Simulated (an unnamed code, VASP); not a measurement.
# The cost of calculations on Pt2GeN2

The system is a crystal of composition Pt2GeN2. A relaxation of cell and atoms at the r²SCAN+rVV10 level (5 atoms, 8×8×8 k mesh) finished in 74 min in VASP, with 1 MPI rank on an Intel Xeon.

Starting cell: 5 atoms, space group I4/mmm, edges of 5.020 Å, angles of 133.5°, 133.5° and 67.9°, 13.10 Å³ per atom. Relaxation of cell and atoms, computed with VASP 6.6.1. Settings: plane waves to 660 eV with PAW (Ge_d, N, Pt); an 8×8×8 k mesh; no spin polarisation. r²SCAN+rVV10 took 74 min with 1 MPI rank on an Intel Xeon. Result: relaxed volume 13.37 Å³/atom, no gap.

The time of r²SCAN+rVV10 includes a first relaxation with PBE, which took 15 min.

Starting cell: 10 atoms, edges of 4.973, 10.125 and 5.017 Å, angles of 133.7°, 133.6° and 67.7°, 13.00 Å³ per atom. Relaxation of cell and atoms, run with the unnamed code. Further output: fields on a grid. Settings: plane waves to 420 eV with PAW; a 6×6×6 k mesh; no spin polarisation; PBEsol. Result: relaxed volume 13.97 Å³/atom, no gap.

Each step of the r²SCAN+rVV10 run was launched with `mpirun -np 1 vasp_std > vasp.out`.

Each time is the wall time of a single run on a host shared with other jobs, which makes it rough. The results hold for the settings shown, and need not be converged.
